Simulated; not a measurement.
Timings for C2H11N4Nb: PBE, MP2 and more

C2H11N4Nb has 18 atoms, and is taken here as neutral and with spin multiplicity 3, which need not be its ground state. A run at the MP2/def2-TZVP level (292 basis functions) took 13 s, on 4 threads of an Arm Neoverse V2, building on an earlier run. Every run below took under a minute.

Neighbour distances include: Nb–N 1.92 to 2.02 Å, C–N 1.41 Å, C–C 1.53 Å, N–H 1.03 to 1.04 Å. Single points, run with an electronic-structure code. Settings: unrestricted; no search from other starts. Hardware for each run: 4 threads of an Arm Neoverse V2.

Method     Basis                      Energy (hartree)  Correlation energy (hartree)  Wall time  Notes
PBE-D4     def2-TZVP (292 functions)  −358.65664        –                             7.5 s      core potential; started from an earlier run
r²SCAN-D4  def2-TZVP (292 functions)  −358.85524        –                             14 s       core potential; started from an earlier run
HF         STO-3G (68 functions)      −4012.27182       –                             1.0 s
B3LYP-D4   def2-TZVP (292 functions)  −359.04134        –                             14 s       core potential; started from an earlier run
PBE0-D4    def2-TZVP (292 functions)  −358.62770        –                             25 s       core potential; started from an earlier run
PBE-QIDH   def2-TZVP (292 functions)  −358.47096        –                             23 s       6 frozen orbitals; core potential; started from an earlier run
MP2        def2-TZVP (292 functions)  −358.00154        −1.52735                      13 s       6 frozen orbitals; core potential; started from an earlier run

No ratio to PBE-D4/def2-TZVP is drawn for the higher levels, because of a start from an earlier run.

The MP2/def2-TZVP run was launched with:
    dft run in.yaml --threads 4 --pin off --events-out ev --progress --plain --max-ram 4787MiB

Each time is the wall time of a single run on a host shared with other jobs, which makes it rough. The program was a development build of December 2026, and later builds may differ in speed. Results belong to these settings; their convergence is not shown here.
